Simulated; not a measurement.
# What PBEsol and HSE06 cost for Al32As33

The system is a supercell of composition Al32As33 with a charge of −3 per cell. A run at the HSE06 level (65 atoms, 1×1×1 shifted k mesh) needed 72 s, on one NVIDIA GB300 GPU and 8 threads of an Arm Neoverse V2. Every run below took under five minutes.

Cell: 65 atoms, edges of 11.348 Å, angles of 90°, 22.48 Å³ per atom. Single point with forces, populations and analysis of states, computed with an electronic-structure code. Settings: plane waves to 420 eV with PAW; a 1×1×1 shifted k mesh; spin-polarised; symmetry off. HSE06 took 72 s on one NVIDIA GB300 GPU and 8 threads of an Arm Neoverse V2. Result: largest force 0.305 eV/Å.

At one k point in this cell, the results of HSE06 may be off.

Starting cell: 65 atoms, edges of 11.348 Å, angles of 90°, 22.48 Å³ per atom. Its atoms' positions may differ from those above. Relaxation of the atoms, run with an electronic-structure code. Further output: populations. Settings: plane waves to 420 eV with PAW; a 1×1×1 shifted k mesh; no spin polarisation; symmetry off. PBEsol took 7.1 s on one NVIDIA GB200 GPU and 8 threads of an Arm Neoverse V2. Result: gap 0.13 eV.

The HSE06 run was launched with `dft run in.yaml --threads 8 --pin off --max-ram 118750MiB --runs-dir r --events-out ev --progress --plain --backend cuda --devices 0,`.

Each time is the wall time of a single run on a shared host, where other jobs can slow it. Other jobs may have used the GPU too. The program was a development build of December 2026, and later builds may differ in speed. With spin, its times can include a search for a lower state. Gaps lie between the cell's highest filled and lowest empty level on the k mesh. Results belong to these settings; their convergence is not shown here.
